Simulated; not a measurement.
# What PBE and PBE0 cost for CH3CuOSi

CH3CuOSi has 7 atoms, and is taken here as neutral and with spin multiplicity 3, which need not be its ground state. A run at the PBE0-D4/def2-TZVP level (162 basis functions) finished in 28 s, on 4 threads of an Arm Neoverse V1. Every run below took under a minute.

Neighbour distances: Cu–Si 2.32 Å, Cu–C 1.89 Å, C–O 1.13 Å, Si–H 1.50 Å. Single points, computed with an electronic-structure code. Settings: def2-TZVP (162 functions); unrestricted; no search from other starts. Each one ran with 4 threads of an Arm Neoverse V1.

| Method | Energy (hartree) | Wall time | Notes |
| --- | --- | --- | --- |
| PBE-D4 | −2044.58657 | 13 s | started from an earlier run |
| r²SCAN-D4 | −2045.00558 | 14 s | started from an earlier run |
| PBE0-D4 | −2044.59877 | 28 s |  |

No ratio to PBE-D4 is drawn for r²SCAN-D4 or PBE0-D4, because of different settings or a start from an earlier run.

The PBE0-D4 run was launched with `dft run in.yaml --threads 4 --pin off --events-out ev --progress --plain --max-ram 3916MiB`.

Each time is the wall time of a single run on a shared host, where other jobs can slow it. The times of the program are those of a development build of December 2026. The results hold for the settings shown, and need not be converged.
